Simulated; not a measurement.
# Ga2N2H6F2 at 2 levels of theory: results, times and hardware

Ga2N2H6F2 has 12 atoms, and is taken here as neutral and with spin multiplicity 1. A run at the r²SCAN-D4/def2-SVP level (150 basis functions) needed 4.5 s, on 2 threads of an Arm Neoverse V1.

Neighbour distances include: Ga–Ga 2.50 Å, Ga–F 1.82 to 1.89 Å, Ga–N 1.84 to 2.17 Å, Ga–H 1.56 Å. Single points, computed with an electronic-structure code. Each run used 2 threads of an Arm Neoverse V1.

| Method | Basis | Energy (hartree) | HOMO–LUMO gap (eV) | Wall time | Notes |
| --- | --- | --- | --- | --- | --- |
| r²SCAN-D4 | def2-SVP (150 functions) | −4161.76298 | 4.08 | 4.5 s | no search from other starts |
| HF | STO-3G (62 functions) | −4108.84485 | – | 0.89 s |  |

No cost ratio is given, since the runs differ in settings.

The r²SCAN-D4/def2-SVP run was launched with `dft run input.yaml --threads 2 --pin off --max-ram 6090MiB --events-out events.jsonl --progress --plain --runs-dir runs`.

Each time is the wall time of a single run on a host shared with other jobs, which makes it rough. The times of the program are those of a development build of December 2026. Unless noted, its times include a search for a lower state from other starts. The results hold for the settings shown, and need not be converged.
